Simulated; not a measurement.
# PbSb2O6: results and run times by method

The system is a crystal of composition PbSb2O6. A relaxation of cell and atoms at the r²SCAN level (9 atoms, 6×6×6 k mesh) needed 4.4 min, on 1 thread of an Arm Neoverse N1. Every run below took under five minutes.

Starting cell: 9 atoms, space group P-31m, edges of 5.384, 5.384 and 5.477 Å, angles of 90°, 90° and 120°, 15.28 Å³ per atom. Relaxations of cell and atoms, computed with an electronic-structure code. Settings: a 6×6×6 k mesh; no spin polarisation. Each run used 1 thread of an Arm Neoverse N1.
- PBE (plane waves to 420 eV with PAW): 2.0 min; relaxed volume 15.28 Å³/atom, gap 1.98 eV
- r²SCAN (plane waves to 500 eV with PAW): 4.4 min; relaxed volume 14.72 Å³/atom, gap 2.60 eV

No ratio is drawn from the two times, since the runs differ in settings.

The r²SCAN run was launched with `dft run input.yaml --threads 1 --pin off --max-ram 2560MiB --backend cpu --events-out ev --progress --plain --runs-dir out`.

Each time is the wall time of a single run on a host shared with other jobs, which makes it rough. The program was a development build of December 2026, and later builds may differ in speed. Gaps are read on the k mesh, which can miss the band edges. Results belong to these settings; their convergence is not shown here.
